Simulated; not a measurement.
# C2H6ClNZn at 3 levels of theory: results, times and hardware

C2H6ClNZn (SMILES C[N](C)[Zn][Cl]) has 11 atoms, and is taken here as neutral and with spin multiplicity 3, which need not be its ground state. A run at the PBE0/def2-SVPD level (169 basis functions) finished in 12 s, on 2 threads of an Arm Neoverse V2.

Neighbour distances: Zn–Cl 2.34 Å, Zn–N 2.23 Å, C–N 1.42 Å, C–H 1.09 to 1.10 Å. Single points, computed with an electronic-structure code. Settings: unrestricted. Hardware for each run: 2 threads of an Arm Neoverse V2.

| Method | Basis | Energy (hartree) | Wall time | Notes |
| --- | --- | --- | --- | --- |
| r²SCAN-D4 | def2-SVP (121 functions) | −2373.51703 | 5.7 s | no search from other starts |
| HF | STO-3G (48 functions) | −2344.14248 | 8.1 s |  |

No ratio is drawn from the two times, since the runs differ in settings. ⟨S²⟩ of the unrestricted determinant reaches 3.02, against 2.00 for a pure spin state.

Another geometry was used too. Neighbour distances: Zn–Cl 2.10 Å, Zn–N 1.81 Å, C–N 1.44 Å, C–H 1.10 to 1.11 Å. Single point, run with an electronic-structure code. Settings: def2-SVPD (169 functions); unrestricted. PBE0 took 12 s on 2 threads of an Arm Neoverse V2. Result: energy −2373.05300 hartree.

The PBE0/def2-SVPD run was launched with `dft run input.yaml --threads 2 --pin off --max-ram 5220MiB --events-out events.jsonl --progress --plain --runs-dir runs`.

Times are wall-clock times, each measured once on a host shared with other jobs, which makes it rough. The times of the program are those of a development build of December 2026. Unless noted, its times include a search for a lower state from other starts. The results hold for the settings shown, and need not be converged.
